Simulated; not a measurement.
# The cost of calculations on Li6H5

Li6H5 has 11 atoms, and is taken here as neutral and with spin multiplicity 2. A run at the CCSD(T)/def2-TZVPP level (184 basis functions) finished in 5.9 min, on 4 threads of an Arm Neoverse V2, building on an earlier run. Every run below took under ten minutes.

Neighbour distances: Li–Li 2.42 to 3.13 Å, Li–H 1.69 to 1.84 Å. Single points, computed with an electronic-structure code. Settings: unrestricted; no search from other starts; started from an earlier run. Each run used 4 threads of an Arm Neoverse V2.
- PBE-D4 (def2-TZVP, 114 functions; also forces): 1.4 s; energy −48.00756 hartree, dipole 2.70 D
- r²SCAN-D4 (def2-TZVP, 114 functions): 2.4 s; energy −48.12500 hartree
- CAM-B3LYP-D4 (def2-TZVP, 114 functions): 1.9 s; energy −48.09880 hartree
- PBE0-D4 (def2-TZVP, 114 functions): 1.4 s; energy −48.04104 hartree
- B2PLYP (def2-TZVP, 114 functions; no frozen orbitals): 1.6 s; energy −48.10159 hartree
- CCSD(T) (def2-TZVPP, 184 functions; no frozen orbitals): 5.9 min; energy −48.06111 hartree, correlation energy −0.41209 hartree

No ratio to PBE-D4/def2-TZVP is drawn for the higher levels, since the runs differ in settings.

The CCSD(T)/def2-TZVPP run was launched with `dft run in.yaml --threads 4 --pin off --events-out ev --progress --plain --max-ram 3916MiB`.

Times are wall-clock times, each measured once on a shared host, where other jobs can slow it. The program was a development build of December 2026, and later builds may differ in speed. Results belong to these settings; their convergence is not shown here.
